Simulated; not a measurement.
What PBE and RPA@PBE cost for Sn27H34

Sn27H34 has 61 atoms, and is taken here as neutral and with spin multiplicity 1. A run at the RPA@PBE/def2-SVP level (872 basis functions) needed 32 s, on one NVIDIA H100 GPU and 11 threads of an AMD EPYC 7R13 (Zen 3), building on an earlier run.

Neighbour distances: Sn–Sn 2.80 to 2.84 Å, Sn–H 1.72 to 1.73 Å. Single points, run with an electronic-structure code. Settings: def2-SVP (872 functions); no search from other starts; core potential; started from an earlier run. Each run used one NVIDIA H100 GPU and 11 threads of an AMD EPYC 7R13 (Zen 3).

Method     Energy (hartree)  Correlation energy (hartree)  HOMO–LUMO gap (eV)  Dipole (D)  Wall time  Notes
PBE-D4     −5807.12609       –                             2.71                0.12        9.0 s      density fitting; also forces
r²SCAN-D4  −5809.34395       –                             3.02                –           8.0 s      density fitting
B3LYP-D4   −5809.28553       –                             3.77                0.17        15 s       density fitting; also forces
PBE0-D4    −5807.45757       –                             4.11                –           11 s       density fitting
MP2        −5783.74397       −3.04698                      –                   –           23 s       108 frozen orbitals
RPA@PBE    −5785.55097       −5.32883                      –                   –           32 s       108 frozen orbitals

No ratio to PBE-D4 is drawn for the higher levels, because of different settings or a start from an earlier run.

The RPA@PBE run was launched with:
    dft run in.yaml --threads 11 --pin off --events-out ev --progress --plain --max-ram 174080MiB --backend cuda --devices 0, --max-vram 75GiB

Times are wall-clock times, each measured once on a host shared with other jobs, which makes it rough. The times of the program are those of a development build of December 2026. The results hold for the settings shown, and need not be converged.
